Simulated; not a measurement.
How long does CCSD(T) take for LiSiF4?

LiSiF4 (SMILES F[Si](F)(F)F.[Li+]) has 6 atoms, and is taken here with a charge of +1 and with spin multiplicity 1. A run at the CCSD(T)/def2-TZVPPD level (230 basis functions) took 2.7 min, on 4 threads of an Arm Neoverse V1. Every run below took under five minutes.

Neighbour distances: Si–F 1.55 to 1.63 Å. No bond of normal length joins Li and SiF4, which come within 3.62 Å. Single points, run with an electronic-structure code. Settings: def2-TZVPPD (230 functions). Each one ran with 4 threads of an Arm Neoverse V1.

Method     Energy (hartree)  Correlation energy (hartree)  HOMO–LUMO gap (eV)  Wall time  Notes
PBE-D4     −696.07513        –                             –                   1.7 s
r²SCAN-D4  −696.44472        –                             –                   3.8 s
B3LYP-D4   −696.65523        –                             –                   2.9 s
PBE0-D4    −696.10738        –                             9.40                2.8 s
ωB97M-V    −696.51883        –                             –                   8.5 s
CCSD(T)    −695.59638        −1.17592                      –                   2.7 min    9 frozen orbitals

At the same numerical settings on the same kind of machine, r²SCAN-D4 took about 2.2 times as long as PBE-D4, ωB97M-V about 5.0 times and CCSD(T) about 97 times.

The CCSD(T) run was launched with:
    dft run in.yaml --threads 4 --pin off --events-out ev --progress --plain --max-ram 9574MiB

Each time is the wall time of a single run on a host shared with other jobs, which makes it rough. The times of the program are those of a development build of December 2026. Unless noted, its times include a search for a lower state from other starts. The results hold for the settings shown, and need not be converged.
